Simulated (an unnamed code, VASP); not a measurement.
Timings for Cd5B3O9Cl: PBE and more

The system is a crystal of composition Cd5B3O9Cl.

Starting cell: 18 atoms, space group Cm, edges of 9.010, 9.010 and 3.474 Å, angles of 94.2°, 94.2° and 126.1°, 12.50 Å³ per atom. Relaxations of cell and atoms, run with the unnamed code. Settings: a 2×2×2 k mesh; no spin polarisation. Each run used 6 threads of an Intel Xeon Platinum 8375C (Ice Lake).

Method  Basis                         Relaxed volume (Å³/atom)  Gap (eV)  Wall time
LDA     PAW (an earlier set), 420 eV  12.03                     1.95      25 s
PBE     PAW (an earlier set), 420 eV  13.13                     1.72      28 s
r²SCAN  PAW (an earlier set), 500 eV  12.63                     2.41      61 s

No ratio to PBE is drawn for r²SCAN, since the runs differ in settings.

Cell: 18 atoms, space group Cm, edges of 9.010, 9.010 and 3.474 Å, angles of 94.2°, 94.2° and 126.1°, 12.50 Å³ per atom. Single point with forces, stress and fields on a grid, run with VASP 6.6.1. Settings: plane waves to 520 eV with PAW (B, Cd, Cl, O); a 2×2×4 k mesh; no spin polarisation; PBE0 (PRECFOCK = Fast). Result: gap 4.31 eV, pressure 1.5 GPa, largest force 0.351 eV/Å.

Each step of the PBE0 run was launched with:
    mpirun -np 1 vasp_std > vasp.out

Each time is the wall time of a single run on a host shared with other jobs, which makes it rough. Other jobs may have used the GPU too. The times of the unnamed code are those of a development build of December 2026. Gaps are read on the k mesh, which can miss the band edges. The 2×2×2 mesh is coarse, and a denser one would cost more. The results hold for the settings shown, and need not be converged.
